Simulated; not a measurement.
# Timings for LiBNS: HF and r²SCAN

LiBNS (SMILES [Li][B]=[N+]=S) has 4 atoms, and is taken here with a charge of +1 and with spin multiplicity 1. A run at the r²SCAN-D4/def2-SVP level (55 basis functions) took 6.9 s, on 1 thread of an AMD EPYC (Zen 3). Every run below took under ten seconds.

Neighbour distances: N–S 1.54 Å, B–N 1.29 Å, Li–B 2.14 Å. Single points, run with an electronic-structure code. Each one ran with 1 thread of an AMD EPYC (Zen 3).
- r²SCAN-D4 (def2-SVP, 55 functions; no search from other starts): 6.9 s; energy −484.70546 hartree
- HF (STO-3G, 24 functions): 1.7 s; energy −478.38546 hartree

No ratio is drawn from the two times, since the runs differ in settings.

The r²SCAN-D4/def2-SVP run was launched with `dft run input.yaml --threads 1 --pin off --max-ram 2610MiB --events-out events.jsonl --progress --plain --runs-dir runs`.

Each time is the wall time of a single run on a host shared with other jobs, which makes it rough. The times of the program are those of a development build of December 2026. Unless noted, its times include a search for a lower state from other starts. The results hold for the settings shown, and need not be converged.
